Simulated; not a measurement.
# How long does CCSD(T) take for CH5NbO4?

CH5NbO4 has 11 atoms, and is taken here as neutral and with spin multiplicity 1. A run at the CCSD(T)/def2-SVP level (126 basis functions) finished in 58 s, on 2 threads of an Arm Neoverse V2. Every run below took under a minute.

Neighbour distances include: Nb–O 1.71 to 2.22 Å, Nb–C 2.11 Å, C–O 1.38 Å, O–H 0.96 to 0.98 Å. Single points, computed with an electronic-structure code. Settings: core potential. Each one ran with 2 threads of an Arm Neoverse V2.

| Method | Basis | Energy (hartree) | Correlation energy (hartree) | Wall time | Notes |
| --- | --- | --- | --- | --- | --- |
| MP2 | def2-TZVPP (281 functions) | −398.51199 | −1.63259 | 11 s | 5 frozen orbitals |
| CCSD(T) | def2-SVP (126 functions) | −397.72678 | −1.29129 | 58 s | 5 frozen orbitals |

No cost ratio is given, since the runs differ in settings.

Another geometry was used too. Neighbour distances include: Nb–O 1.70 to 2.72 Å, Nb–C 2.17 Å, C–O 1.31 Å, O–H 0.96 to 0.97 Å. Single point, run with an electronic-structure code. Settings: def2-SVP (126 functions); no search from other starts; core potential. r²SCAN-D4 took 3.3 s on 2 threads of an Arm Neoverse V2. Result: energy −398.71569 hartree, HOMO–LUMO gap 3.12 eV.

The CCSD(T)/def2-SVP run was launched with `dft run input.yaml --threads 2 --pin off --max-ram 6090MiB --events-out events.jsonl --progress --plain --runs-dir runs`.

Times are wall-clock times, each measured once on a host shared with other jobs, which makes it rough. The program was a development build of December 2026, and later builds may differ in speed. Unless noted, its times include a search for a lower state from other starts. Results belong to these settings; their convergence is not shown here.
